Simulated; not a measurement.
# What PBE and CCSD(T) cost for B4F2

B4F2 has 6 atoms, and is taken here as neutral and with spin multiplicity 1. A run at the CCSD(T)/def2-TZVPP level (186 basis functions) took 43 s, on 4 threads of an Arm Neoverse V2, building on an earlier run. Every run below took under a minute.

Neighbour distances: B–F 1.28 to 1.32 Å, B–B 1.52 to 1.82 Å. Single points, run with an electronic-structure code. Settings: no search from other starts; started from an earlier run. Each one ran with 4 threads of an Arm Neoverse V2.
- PBE-D4 (def2-TZVP, 186 functions; also forces): 1.5 s; energy −298.81375 hartree, HOMO–LUMO gap 2.24 eV, dipole 2.25 D
- r²SCAN-D4 (def2-TZVP, 186 functions): 2.6 s; energy −299.00432 hartree, HOMO–LUMO gap 2.53 eV
- HF (def2-TZVP, 186 functions): 0.91 s; energy −297.64521 hartree, HOMO–LUMO gap 8.89 eV
- PBE0-D4 (def2-TZVP, 186 functions): 1.8 s; energy −298.81635 hartree, HOMO–LUMO gap 4.02 eV
- PBE-QIDH (def2-TZVP, 186 functions; 6 frozen orbitals): 3.0 s; energy −298.76213 hartree
- CCSD(T) (def2-TZVPP, 186 functions; 6 frozen orbitals): 43 s; energy −298.57231 hartree, correlation energy −0.92710 hartree

No ratio to PBE-D4/def2-TZVP is drawn for the higher levels, since the runs differ in settings.

The CCSD(T)/def2-TZVPP run was launched with `dft run in.yaml --threads 4 --pin off --events-out ev --progress --plain --max-ram 3916MiB`.

Times are wall-clock times, each measured once on a host shared with other jobs, which makes it rough. The program was a development build of December 2026, and later builds may differ in speed. Results belong to these settings; their convergence is not shown here.
